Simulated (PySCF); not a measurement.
Timings for C4H8O2Si: revPBE and PBE0

C4H8O2Si (SMILES C=CC1CO[SiH2]O1) has 15 atoms, and is taken here as neutral and with spin multiplicity 1. An NMR calculation at the PBE0/pcSseg-1 level (166 basis functions) took 19 s in PySCF, on 1 thread of an Intel Xeon 6975P-C (Granite Rapids).

Neighbour distances include: Si–O 1.64 Å, C–O 1.40 Å, C–C 1.32 to 1.55 Å, Si–H 1.45 Å. NMR calculations, computed with PySCF 2.14.0 (with in-house routines). Settings: pcSseg-1 (166 functions); density fitting. Hardware for each run: 1 thread of an Intel Xeon 6975P-C (Granite Rapids).

Method  Mean C shielding (ppm)  Mean H shielding (ppm)  HOMO–LUMO gap (eV)  Wall time  Notes
revPBE  78.0                    26.55                   5.47                12 s       continuum solvent, dichloromethane
PBE0    81.2                    26.69                   7.75                19 s       also field gradients and fields on a grid

No ratio is drawn from the two times, since the runs differ in settings.

Times are wall-clock times, each measured once on a shared host, where other jobs can slow it. The results hold for the settings shown, and need not be converged.
